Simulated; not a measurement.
# TlAlAs2 at 2 levels of theory: results, times and hardware

The system is a crystal of composition TlAlAs2. A relaxation of cell and atoms at the r²SCAN level (4 atoms, 8×8×6 k mesh) needed 2.0 min, on 1 thread of an Intel Xeon Platinum 8488C (Sapphire Rapids). Every run below took under five minutes.

Starting cell: 4 atoms, space group P-4m2, edges of 4.191, 4.191 and 5.995 Å, angles of 90°, 26.32 Å³ per atom. Relaxation of cell and atoms, computed with an electronic-structure code. Further output: fields on a grid. Settings: plane waves to 500 eV with PAW; an 8×8×6 k mesh; no spin polarisation. r²SCAN took 2.0 min on 1 thread of an Intel Xeon Platinum 8488C (Sapphire Rapids). Result: relaxed volume 26.37 Å³/atom, gap 0.13 eV.

Starting cell: 4 atoms, space group P-4m2, edges of 4.155, 4.155 and 5.920 Å, angles of 90°, 25.55 Å³ per atom. Relaxation of cell and atoms, computed with an electronic-structure code. Settings: plane waves to 420 eV with PAW; a 6×6×4 k mesh; no spin polarisation. PBEsol took 37 s on 1 thread of an Intel Xeon Platinum 8488C (Sapphire Rapids). Result: relaxed volume 26.16 Å³/atom, no gap.

The r²SCAN run was launched with `dft run input.yaml --threads 1 --pin off --max-ram 2560MiB --backend cpu --events-out ev --progress --plain --runs-dir out`.

Times are wall-clock times, each measured once on a host shared with other jobs, which makes it rough. The times of the program are those of a development build of December 2026. Gaps are read on the k mesh, which can miss the band edges. The results hold for the settings shown, and need not be converged.
